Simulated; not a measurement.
# How long does CCSD(T) take for GaGeNH?

GaGeNH (SMILES [N]1=[Ge-][GaH]1) has 4 atoms, and is taken here with a charge of −1 and with spin multiplicity 3, which need not be its ground state. A run at the CCSD(T)/def2-TZVPPD level (162 basis functions) finished in 4.9 min, on 2 threads of an Arm Neoverse V1. Every run below took under ten minutes.

Neighbour distances: Ga–Ge 2.77 Å, Ge–N 1.78 Å, Ga–N 1.91 Å, Ga–H 1.65 Å. Single points, run with an electronic-structure code. Settings: unrestricted. Each run used 2 threads of an Arm Neoverse V1.

| Method | Basis | Energy (hartree) | Correlation energy (hartree) | Wall time | Notes |
| --- | --- | --- | --- | --- | --- |
| PBE0 | def2-TZVPD (154 functions) | −4056.63363 | – | 12 s | also forces |
| CCSD(T) | def2-TZVPPD (162 functions) | −4054.32377 | −0.69377 | 4.9 min | 19 frozen orbitals |

No cost ratio is given, since the runs differ in settings. The highest filled level lies above zero in at least one run, where the extra charge is then held only by the finite basis. ⟨S²⟩ of the unrestricted determinant reaches 2.32, against 2.00 for a pure spin state.

The CCSD(T)/def2-TZVPPD run was launched with `dft run input.yaml --threads 2 --pin off --max-ram 4350MiB --events-out events.jsonl --progress --plain --runs-dir runs`.

Each time is the wall time of a single run on a shared host, where other jobs can slow it. The program was a development build of December 2026, and later builds may differ in speed. Unless noted, its times include a search for a lower state from other starts. Results belong to these settings; their convergence is not shown here.
